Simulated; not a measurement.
C4Ti4 at 3 levels of theory: results, times and hardware

C4Ti4 has 8 atoms, and is taken here as neutral and with spin multiplicity 1. A run at the PBE0-D4/def2-TZVP level (304 basis functions) needed 33 s, on 4 threads of an Arm Neoverse V1, building on an earlier run. Every run below took under a minute.

Neighbour distances: Ti–Ti 2.26 to 2.83 Å, Ti–C 1.94 to 2.87 Å, C–C 1.45 to 1.62 Å. Single points, run with an electronic-structure code. Settings: def2-TZVP (304 functions); no search from other starts; started from an earlier run. Hardware for each run: 4 threads of an Arm Neoverse V1.

Method     Energy (hartree)  HOMO–LUMO gap (eV)  Dipole (D)  Wall time  Notes
PBE-D4     −3548.98809       0.38                6.58        16 s       also forces
r²SCAN-D4  −3549.77700       0.50                –           29 s
PBE0-D4    −3548.94006       1.84                –           33 s

No ratio to PBE-D4 is drawn for r²SCAN-D4 or PBE0-D4, since the runs differ in settings.

The PBE0-D4 run was launched with:
    dft run in.yaml --threads 4 --pin off --events-out ev --progress --plain --max-ram 6963MiB

Times are wall-clock times, each measured once on a shared host, where other jobs can slow it. The times of the program are those of a development build of December 2026. The results hold for the settings shown, and need not be converged.
